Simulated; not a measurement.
# Timings for W4Si2: PBE, CCSD(T) and more

W4Si2 has 6 atoms, and is taken here as neutral and with spin multiplicity 1. A run at the CCSD(T)/def2-SVP level (164 basis functions) took 4.8 min, on 4 threads of an Arm Neoverse V1, building on an earlier run. Every run below took under ten minutes.

Neighbour distances: W–W 2.28 to 2.51 Å, W–Si 2.39 to 2.54 Å. Single points, run with an electronic-structure code. Settings: no search from other starts; core potential; started from an earlier run. Hardware for each run: 4 threads of an Arm Neoverse V1.

| Method | Basis | Energy (hartree) | Correlation energy (hartree) | HOMO–LUMO gap (eV) | Dipole (D) | Wall time | Notes |
| --- | --- | --- | --- | --- | --- | --- | --- |
| PBE-D4 | def2-TZVP (234 functions) | −847.20630 | – | 0.37 | 1.47 | 6.5 s | also forces |
| revPBE-D4 | def2-TZVP (234 functions) | −847.50822 | – | 0.39 | – | 5.5 s |  |
| B97M-V | def2-TZVP (234 functions) | −847.06535 | – | 0.41 | – | 29 s |  |
| r²SCAN-D4 | def2-TZVP (234 functions) | −847.34379 | – | 0.51 | – | 14 s |  |
| PBE0-D4 | def2-TZVP (234 functions) | −846.96108 | – | 1.58 | – | 14 s |  |
| CCSD(T) | def2-SVP (164 functions) | −844.48362 | −1.74893 | – | – | 4.8 min | 10 frozen orbitals |

No ratio to PBE-D4/def2-TZVP is drawn for the higher levels, since the runs differ in settings. The T1 diagnostic reaches 0.093, so coupled cluster is less dependable here than usual.

The CCSD(T)/def2-SVP run was launched with `dft run in.yaml --threads 4 --pin off --events-out ev --progress --plain --max-ram 4787MiB`.

Times are wall-clock times, each measured once on a shared host, where other jobs can slow it. The times of the program are those of a development build of December 2026. Results belong to these settings; their convergence is not shown here.
